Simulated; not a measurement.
# CH6AlBGe at 2 levels of theory: results, times and hardware

CH6AlBGe has 10 atoms, and is taken here as neutral and with spin multiplicity 1. A run at the r²SCAN-D4/def2-SVP level (108 basis functions) finished in 1.1 s, on 2 threads of an Intel Xeon 6975P-C (Granite Rapids).

Neighbour distances include: Al–Ge 2.64 Å, Ge–C 2.11 Å, Al–C 2.18 Å, B–C 1.38 Å. Single points, run with an electronic-structure code. Each one ran with 2 threads of an Intel Xeon 6975P-C (Granite Rapids).

| Method | Basis | Energy (hartree) | HOMO–LUMO gap (eV) | Wall time | Notes |
| --- | --- | --- | --- | --- | --- |
| r²SCAN-D4 | def2-SVP (108 functions) | −2385.44690 | 3.74 | 1.1 s | no search from other starts |
| HF | STO-3G (43 functions) | −2355.87739 | – | 0.16 s |  |

No cost ratio is given, since the runs differ in settings.

The r²SCAN-D4/def2-SVP run was launched with `dft run input.yaml --threads 2 --pin off --max-ram 4350MiB --events-out events.jsonl --progress --plain --runs-dir runs`.

Times are wall-clock times, each measured once on a shared host, where other jobs can slow it. The times of the program are those of a development build of December 2026. Unless noted, its times include a search for a lower state from other starts. The results hold for the settings shown, and need not be converged.
